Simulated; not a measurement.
# Timings for C3H2Be: r²SCAN, PBE0 and more

C3H2Be has 6 atoms, and is taken here as neutral and with spin multiplicity 1. A run at the PBE0/def2-TZVPD level (151 basis functions) took 8.4 s, on 1 thread of an Intel Xeon at 2.5 GHz (Skylake/Cascade Lake). Every run below took under ten seconds.

Neighbour distances: C–C 1.27 to 1.32 Å, Be–C 1.54 Å, C–H 1.08 Å. Single points, run with an electronic-structure code. Hardware for each run: 1 thread of an Intel Xeon at 2.5 GHz (Skylake/Cascade Lake).

| Method | Basis | Energy (hartree) | Wall time | Notes |
| --- | --- | --- | --- | --- |
| r²SCAN-D4 | def2-SVP (61 functions) | −129.89328 | 3.3 s | no search from other starts |
| HF | STO-3G (22 functions) | −127.53297 | 0.76 s |  |

No cost ratio is given, since the runs differ in settings.

Another geometry was used too. Neighbour distances: C–C 1.25 to 1.35 Å, Be–C 1.63 Å, C–H 1.09 Å. Single point, run with an electronic-structure code. Settings: def2-TZVPD (151 functions). PBE0 took 8.4 s on 1 thread of an Intel Xeon at 2.5 GHz (Skylake/Cascade Lake). Result: energy −129.93591 hartree.

The PBE0/def2-TZVPD run was launched with `dft run input.yaml --threads 1 --pin off --max-ram 2610MiB --events-out events.jsonl --progress --plain --runs-dir runs`.

Times are wall-clock times, each measured once on a shared host, where other jobs can slow it. The program was a development build of December 2026, and later builds may differ in speed. Unless noted, its times include a search for a lower state from other starts. The results hold for the settings shown, and need not be converged.
